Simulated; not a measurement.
# What PBE and PBE0 cost for CuN2H4

CuN2H4 has 7 atoms, and is taken here with a charge of +1 and with spin multiplicity 1. A run at the PBE0-D4/def2-TZVP level (131 basis functions) needed 0.60 s, on 4 threads of an Intel Xeon 6975P-C (Granite Rapids). Every run below took under ten seconds.

Neighbour distances: Cu–N 1.77 Å, N–H 1.01 Å. Single points, run with an electronic-structure code. Settings: def2-TZVP (131 functions); no search from other starts. Hardware for each run: 4 threads of an Intel Xeon 6975P-C (Granite Rapids).

| Method | Energy (hartree) | HOMO–LUMO gap (eV) | Wall time | Notes |
| --- | --- | --- | --- | --- |
| PBE-D4 | −1751.81408 | 1.04 | 0.45 s | started from an earlier run |
| r²SCAN-D4 | −1752.10426 | 1.24 | 0.80 s | started from an earlier run |
| PBE0-D4 | −1751.77776 | 2.60 | 0.60 s |  |

No ratio to PBE-D4 is drawn for r²SCAN-D4 or PBE0-D4, because of different settings or a start from an earlier run.

The PBE0-D4 run was launched with `dft run in.yaml --threads 4 --pin off --events-out ev --progress --plain --max-ram 3916MiB`.

Each time is the wall time of a single run on a shared host, where other jobs can slow it. The program was a development build of December 2026, and later builds may differ in speed. The results hold for the settings shown, and need not be converged.
